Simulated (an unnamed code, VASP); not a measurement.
# How long does r²SCAN take for PtSnI6?

The system is a periodic cell of composition PtSnI6. A relaxation of cell and atoms at the r²SCAN+rVV10 level (8 atoms, 4×4×4 k mesh) finished in 3.3 min in the unnamed code, on 4 threads of an Arm Neoverse V1.

Starting cell: 8 atoms, edges of 6.976, 6.982 and 7.807 Å, angles of 63.4°, 89.9° and 60.1°, 35.28 Å³ per atom. Relaxation of cell and atoms, run with the unnamed code. Settings: plane waves to 500 eV with PAW; a 4×4×4 k mesh; no spin polarisation. r²SCAN+rVV10 took 3.3 min on 4 threads of an Arm Neoverse V1. Result: relaxed volume 36.20 Å³/atom, gap 0.31 eV.

The cell is the same as at the start above. Single point with forces and stress, run with VASP 6.6.1. Settings: plane waves to 500 eV with PAW (I, Pt, Sn_d); a 4×4×4 k mesh; no spin polarisation; PBEsol. Result: gap 0.19 eV, pressure −0.1 GPa, largest force 0.010 eV/Å.

The r²SCAN+rVV10 run was launched with `dft run input.yaml --threads 4 --pin off --max-ram 4608MiB --backend cpu --events-out ev --progress --plain --runs-dir out`.

Each time is the wall time of a single run on a host shared with other jobs, which makes it rough. The times of the unnamed code are those of a development build of December 2026. Gaps are read on the k mesh, which can miss the band edges. Results belong to these settings; their convergence is not shown here.
